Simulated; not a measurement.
# The cost of calculations on AlSiNH5ClF

AlSiNH5ClF has 10 atoms, and is taken here with a charge of +1 and with spin multiplicity 1. A run at the r²SCAN-D4/def2-SVP level (107 basis functions) finished in 1.2 s, on 2 threads of an Intel Xeon 6975P-C (Granite Rapids). Every run below took under ten seconds.

Neighbour distances include: Si–Cl 2.05 Å, Al–Cl 2.50 Å, Al–Si 2.51 Å, Al–F 1.64 Å. Single points, computed with an electronic-structure code. Each one ran with 2 threads of an Intel Xeon 6975P-C (Granite Rapids).

| Method | Basis | Energy (hartree) | HOMO–LUMO gap (eV) | Wall time | Notes |
| --- | --- | --- | --- | --- | --- |
| r²SCAN-D4 | def2-SVP (107 functions) | −1148.97898 | 2.78 | 1.2 s | no search from other starts |
| HF | STO-3G (42 functions) | −1133.82315 | – | 0.16 s |  |

No cost ratio is given, since the runs differ in settings.

The r²SCAN-D4/def2-SVP run was launched with `dft run input.yaml --threads 2 --pin off --max-ram 4350MiB --events-out events.jsonl --progress --plain --runs-dir runs`.

Each time is the wall time of a single run on a shared host, where other jobs can slow it. The program was a development build of December 2026, and later builds may differ in speed. Unless noted, its times include a search for a lower state from other starts. Results belong to these settings; their convergence is not shown here.
